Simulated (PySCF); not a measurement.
Timings for C6H9Cl: HCTH407 and PBE0

C6H9Cl (SMILES ClC12CCCC1C2) has 16 atoms, and is taken here as neutral and with spin multiplicity 1. An NMR calculation at the PBE0/pcSseg-1 level (171 basis functions) finished in 16 s in PySCF, on 1 thread of an Arm Neoverse V2.

Neighbour distances: C–Cl 1.76 Å, C–C 1.50 to 1.54 Å, C–H 1.08 to 1.09 Å. NMR calculations, computed with PySCF 2.14.0 (with in-house routines). Settings: pcSseg-1 (171 functions); density fitting. Each one ran with 1 thread of an Arm Neoverse V2.

Method   Mean C shielding (ppm)  Mean H shielding (ppm)  HOMO–LUMO gap (eV)  Wall time
HCTH407  148.8                   30.08                   6.09                25 s
PBE0     153.6                   30.17                   8.40                16 s

With matching settings and hardware, PBE0 took about 0.64 times as long as HCTH407. A ratio under one can come from fewer iterations or a quieter host.

Times are wall-clock times, each measured once on a host shared with other jobs, which makes it rough. Results belong to these settings; their convergence is not shown here.
